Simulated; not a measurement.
# V2S5 at 2 levels of theory: results, times and hardware

The system is a crystal of composition V2S5. A run at the r²SCAN level (14 atoms, 6×2×4 k mesh) finished in 2.1 min, on 1 thread of an Intel Xeon Platinum 8259CL (Cascade Lake). Every run below took under five minutes.

Starting cell: 14 atoms, space group Pmmn, edges of 4.200, 13.600 and 4.900 Å, angles of 90°, 19.99 Å³ per atom. Relaxation of cell and atoms, run with an electronic-structure code. Further output: populations. Settings: plane waves to 420 eV with PAW; a 3×1×3 k mesh; spin-polarised. PBE took 4.1 min on 1 thread of an Intel Xeon Platinum 8259CL (Cascade Lake). Result: relaxed volume 27.98 Å³/atom, gap 0.72 eV.

Another cell: 14 atoms, space group Pmmn, edges of 4.327, 13.934 and 6.705 Å, angles of 90°, 28.88 Å³ per atom. Single point with forces and stress, run with an electronic-structure code. Settings: plane waves to 500 eV with PAW; a 6×2×4 k mesh; no spin polarisation. r²SCAN took 2.1 min on 1 thread of an Intel Xeon Platinum 8259CL (Cascade Lake). Result: gap 0.82 eV, pressure −1.1 GPa, largest force 0.334 eV/Å.

The r²SCAN run was launched with `dft run input.yaml --threads 1 --pin off --max-ram 2560MiB --backend cpu --events-out ev --progress --plain --runs-dir out`.

Times are wall-clock times, each measured once on a shared host, where other jobs can slow it. The times of the program are those of a development build of December 2026. Gaps are read on the k mesh, which can miss the band edges. Some runs may not have reached the lowest state. Results belong to these settings; their convergence is not shown here.
